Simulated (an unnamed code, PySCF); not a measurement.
C4H3Cl3: results and run times by method

C4H3Cl3 (SMILES C#CCC(Cl)(Cl)Cl) has 10 atoms, and is taken here as neutral and with spin multiplicity 1.

Neighbour distances: C–Cl 1.78 Å, C–C 1.20 to 1.52 Å, C–H 1.05 to 1.09 Å. Single points, computed with the unnamed code. Each one ran with 2 threads of an Arm Neoverse V1.

Method     Basis                     Energy (hartree)  Wall time  Notes
r²SCAN-D4  def2-SVP (125 functions)  −1534.01928       3.3 s      no search from other starts
HF         STO-3G (50 functions)     −1514.99460       0.30 s

No ratio is drawn from the two times, since the runs differ in settings.

Neighbour distances: C–Cl 1.78 Å, C–C 1.20 to 1.52 Å, C–H 1.05 to 1.09 Å. TDDFT calculation with polarisability and fields on a grid, run with PySCF 2.14.0 (with in-house routines). Settings: def2-SVPD (185 functions); density fitting; PBE0 (6 singlets and 2 triplets). Result: lowest singlet excitation 6.10 eV, HOMO–LUMO gap 7.34 eV.

A busy host probably lengthened the run of PBE0.

The r²SCAN-D4/def2-SVP run was launched with:
    dft run input.yaml --threads 2 --pin off --max-ram 4350MiB --events-out events.jsonl --progress --plain --runs-dir runs

Times are wall-clock times, each measured once on a shared host, where other jobs can slow it. The times of the unnamed code are those of a development build of December 2026. Unless noted, its times include a search for a lower state from other starts. The results hold for the settings shown, and need not be converged.
